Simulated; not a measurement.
C3H7BOSi: results and run times by method

C3H7BOSi (SMILES CC#CB(O)[SiH3]) has 13 atoms, and is taken here as neutral and with spin multiplicity 1. A run at the CCSD(T)/def2-TZVPP level (295 basis functions) needed 2.9 min, on 4 threads of an Intel Xeon 6975P-C (Granite Rapids).

Neighbour distances include: B–Si 2.03 Å, B–O 1.36 Å, C–C 1.21 to 1.45 Å, B–C 1.52 Å. Single points, run with an electronic-structure code. Each run used 4 threads of an Intel Xeon 6975P-C (Granite Rapids).

Method     Basis                       Energy (hartree)  Correlation energy (hartree)  HOMO–LUMO gap (eV)  Dipole (D)  Wall time  Notes
LDA        def2-TZVPP (295 functions)  −505.08641        –                             3.98                –           0.85 s
revPBE-D4  def2-TZVPP (295 functions)  −508.08552        –                             4.11                –           1.3 s
B97M-V     def2-TZVPP (295 functions)  −508.10404        –                             4.57                –           4.4 s
r²SCAN-D4  def2-TZVPP (295 functions)  −508.03030        –                             4.50                3.63        2.5 s      also forces
HSE06-D4   def2-TZVPP (295 functions)  −507.78399        –                             5.36                –           2.1 s
LC-ωPBE    def2-TZVPP (295 functions)  −507.93460        –                             11.03               –           1.8 s
PBE0-D4    def2-TZVPP (295 functions)  −507.80334        –                             6.13                –           1.9 s
PBE-QIDH   def2-TZVPP (295 functions)  −507.67571        –                             –                   –           4.0 s      10 frozen orbitals
MP2        def2-QZVPP (565 functions)  −507.27035        −0.99534                      –                   –           17 s       10 frozen orbitals
RPA@PBE    def2-TZVPP (295 functions)  −507.74119        −1.55219                      –                   –           3.7 s      10 frozen orbitals
CCSD(T)    def2-TZVPP (295 functions)  −507.27728        −1.02072                      –                   –           2.9 min    10 frozen orbitals

On like hardware and at like settings, PBE-QIDH/def2-TZVPP took about 3.0 times as long as revPBE-D4/def2-TZVPP, RPA@PBE/def2-TZVPP about 2.9 times and CCSD(T)/def2-TZVPP about 130 times. No ratio to revPBE-D4/def2-TZVPP is drawn for r²SCAN-D4/def2-TZVPP or MP2/def2-QZVPP, since the runs differ in settings.

The CCSD(T)/def2-TZVPP run was launched with:
    dft run in.yaml --threads 4 --pin off --events-out ev --progress --plain --max-ram 10444MiB

Times are wall-clock times, each measured once on a host shared with other jobs, which makes it rough. The program was a development build of December 2026, and later builds may differ in speed. Unless noted, its times include a search for a lower state from other starts. Results belong to these settings; their convergence is not shown here.
